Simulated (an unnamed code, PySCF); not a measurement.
# How long does PBE0 take for C4H9BN2S?

C4H9BN2S (SMILES C#CCSCB(N)N) has 17 atoms, and is taken here as neutral and with spin multiplicity 1. An NMR calculation at the PBE0/pcSseg-1 level (188 basis functions) finished in 25 s in PySCF, on 1 thread of an Intel Xeon 6975P-C (Granite Rapids).

Neighbour distances include: C–S 1.83 to 1.84 Å, C–C 1.20 to 1.44 Å, B–N 1.40 Å, B–C 1.60 Å. Single points, computed with the unnamed code. Each run used 4 threads of an Arm Neoverse V1.

| Method | Basis | Energy (hartree) | Notes |
| --- | --- | --- | --- |
| r²SCAN-D4 | def2-SVP (161 functions) | −689.86363 | no search from other starts |
| HF | STO-3G (53 functions) | −679.89712 |  |

Neighbour distances include: C–S 1.83 to 1.84 Å, C–C 1.20 to 1.44 Å, B–N 1.40 Å, B–C 1.60 Å. NMR calculation with field gradients, run with PySCF 2.14.0 (with in-house routines). Settings: pcSseg-1 (188 functions); density fitting. PBE0 took 25 s on 1 thread of an Intel Xeon 6975P-C (Granite Rapids). Result: mean C shielding 133.0 ppm, mean H shielding 29.32 ppm, HOMO–LUMO gap 6.71 eV.

The r²SCAN-D4/def2-SVP run was launched with `dft run input.yaml --threads 4 --pin off --max-ram 7830MiB --events-out events.jsonl --progress --plain --runs-dir runs`.

Times are wall-clock times, each measured once on a host shared with other jobs, which makes it rough. The unnamed code was a development build of December 2026. The results hold for the settings shown, and need not be converged.
